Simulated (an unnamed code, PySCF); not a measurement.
# What LDA and CCSD(T) cost for GeSiH4OF2

GeSiH4OF2 (SMILES F[SiH](F)[O][GeH3]) has 9 atoms, and is taken here as neutral and with spin multiplicity 1. A run at the CCSD(T)/def2-TZVPP level (239 basis functions) finished in 6.3 min in the unnamed code, on 4 threads of an Arm Neoverse N1.

Neighbour distances include: Ge–O 1.79 Å, Si–F 1.59 Å, Si–O 1.60 Å, Ge–H 1.53 Å. Single points, run with the unnamed code. Hardware for each run: 4 threads of an Arm Neoverse N1.

| Method | Basis | Energy (hartree) | Correlation energy (hartree) | HOMO–LUMO gap (eV) | Dipole (D) | Wall time | Notes |
| --- | --- | --- | --- | --- | --- | --- | --- |
| LDA | def2-TZVPP (239 functions) | −2638.00578 | – | 6.63 | – | 2.0 s |  |
| revPBE-D4 | def2-TZVPP (239 functions) | −2643.84212 | – | 6.88 | – | 3.3 s |  |
| B97M-V | def2-TZVPP (239 functions) | −2643.60186 | – | 7.47 | – | 15 s |  |
| r²SCAN-D4 | def2-TZVPP (239 functions) | −2644.00549 | – | 7.53 | 2.14 | 8.5 s | also forces |
| HSE06-D4 | def2-TZVPP (239 functions) | −2643.48239 | – | 8.43 | – | 6.0 s |  |
| PBE0-D4 | def2-TZVPP (239 functions) | −2643.50032 | – | 9.21 | – | 5.5 s |  |
| r²SCAN0-D4 | def2-TZVPP (239 functions) | −2643.94659 | – | 9.67 | – | 10 s |  |
| PBE-QIDH | def2-TZVPP (239 functions) | −2643.06079 | – | – | – | 9.5 s | 17 frozen orbitals |
| MP2 | def2-QZVPP (450 functions) | −2642.24825 | −1.44750 | – | – | 34 s | 17 frozen orbitals |
| RPA@PBE | def2-TZVPP (239 functions) | −2642.36452 | −1.71560 | – | – | 8.0 s | 17 frozen orbitals |
| CCSD(T) | def2-TZVPP (239 functions) | −2641.89496 | −1.16048 | – | – | 6.3 min | 17 frozen orbitals |

On like hardware and at like settings, PBE-QIDH/def2-TZVPP took about 4.9 times as long as LDA/def2-TZVPP, RPA@PBE/def2-TZVPP about 4.1 times and CCSD(T)/def2-TZVPP about 190 times. No ratio to LDA/def2-TZVPP is drawn for r²SCAN-D4/def2-TZVPP or MP2/def2-QZVPP, since the runs differ in settings.

Neighbour distances include: Ge–O 1.79 Å, Si–F 1.59 Å, Si–O 1.60 Å, Ge–H 1.53 Å. Single points with forces, run with PySCF 2.14.0. Hardware for each run: 1 thread of an Intel Xeon at 2.5 GHz (Skylake/Cascade Lake).

| Method | Basis | Energy (hartree) | HOMO–LUMO gap (eV) | Dipole (D) |
| --- | --- | --- | --- | --- |
| BLYP | cc-pVTZ (223 functions) | −2644.18685 | 6.70 | 2.07 |
| r²SCAN | 6-31G (75 functions) | −2643.30032 | 7.47 | 2.53 |
| HF | def2-SVP (112 functions) | −2639.99212 | 16.33 | 2.40 |
| PBE0 | def2-SVP (112 functions) | −2642.76451 | 9.37 | 2.23 |

The CCSD(T)/def2-TZVPP run was launched with `dft run in.yaml --threads 4 --pin off --events-out ev --progress --plain --max-ram 10444MiB`.

Times are wall-clock times, each measured once on a shared host, where other jobs can slow it. The unnamed code was a development build of December 2026, and later builds may differ in speed. Unless noted, its times include a search for a lower state from other starts. Results belong to these settings; their convergence is not shown here.
